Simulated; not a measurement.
# What BLYP and CCSD(T) cost for CH4AlBr

CH4AlBr (SMILES [CH3][AlH][Br]) has 7 atoms, and is taken here as neutral and with spin multiplicity 1. A run at the CCSD(T)/def2-QZVPP level (336 basis functions) needed 13 s, on one NVIDIA H100 GPU and 2 threads of an AMD EPYC 7R13 (Zen 3).

Neighbour distances: Al–Br 2.27 Å, Al–C 1.94 Å, Al–H 1.58 Å, C–H 1.09 to 1.10 Å. Single points, computed with an electronic-structure code.

| Method | Basis | Energy (hartree) | Correlation energy (hartree) | HOMO–LUMO gap (eV) | Dipole (D) | Wall time | Hardware | Notes |
| --- | --- | --- | --- | --- | --- | --- | --- | --- |
| BLYP | def2-TZVPP (177 functions) | −2857.18908 | – | – | – | 1.5 s | 2 threads, AMD EPYC 7R13 (Zen 3) |  |
| revPBE-D4 | def2-TZVPP (177 functions) | −2856.91153 | – | 4.82 | – | 1.4 s | 2 threads, AMD EPYC 7R13 (Zen 3) |  |
| B97M-V | def2-TZVPP (177 functions) | −2856.67287 | – | 5.30 | – | 5.5 s | 2 threads, AMD EPYC 7R13 (Zen 3) |  |
| r²SCAN-D4 | def2-TZVPP (177 functions) | −2857.12209 | – | 5.39 | 1.87 | 3.3 s | 2 threads, AMD EPYC 7R13 (Zen 3) | also forces |
| HSE06-D4 | def2-TZVPP (177 functions) | −2856.72348 | – | 5.99 | – | 2.2 s | 2 threads, AMD EPYC 7R13 (Zen 3) |  |
| PBE0-D4 | def2-TZVPP (177 functions) | −2856.72808 | – | 6.76 | – | 2.0 s | 2 threads, AMD EPYC 7R13 (Zen 3) |  |
| r²SCANh-D4 | def2-TZVPP (177 functions) | −2857.11890 | – | 6.10 | – | 3.5 s | 2 threads, AMD EPYC 7R13 (Zen 3) |  |
| PBE-QIDH | def2-TZVPP (177 functions) | −2856.32379 | – | – | – | 3.6 s | 2 threads, AMD EPYC 7R13 (Zen 3) | 15 frozen orbitals |
| RPA@PBE | def2-TZVPP (177 functions) | −2855.46681 | −0.87376 | – | – | 2.8 s | 2 threads, AMD EPYC 7R13 (Zen 3) | 15 frozen orbitals |
| CCSD(T) | def2-TZVPP (177 functions) | −2855.21168 | −0.58168 | – | – | 3.7 s | 1 × NVIDIA H100 + 2 threads, AMD EPYC 7R13 (Zen 3) | 15 frozen orbitals |
| CCSD(T) | def2-QZVPP (336 functions) | −2855.58509 | −0.89673 | – | – | 13 s | 1 × NVIDIA H100 + 2 threads, AMD EPYC 7R13 (Zen 3) | 15 frozen orbitals |

On like hardware and at like settings, PBE0-D4/def2-TZVPP took about 1.3 times as long as BLYP/def2-TZVPP, PBE-QIDH/def2-TZVPP about 2.4 times and RPA@PBE/def2-TZVPP about 1.9 times. No ratio to BLYP/def2-TZVPP is drawn for r²SCAN-D4/def2-TZVPP, CCSD(T)/def2-TZVPP or CCSD(T)/def2-QZVPP, since the runs differ in hardware or settings.

The CCSD(T)/def2-QZVPP run was launched with `dft run in.yaml --threads 2 --pin off --events-out ev --progress --plain --max-ram 22528MiB --backend cuda --devices 0, --max-vram 18GiB`.

Times are wall-clock times, each measured once on a shared host, where other jobs can slow it. Other jobs may have used the GPU too. The program was a development build of December 2026, and later builds may differ in speed. Unless noted, its times include a search for a lower state from other starts. The results hold for the settings shown, and need not be converged.
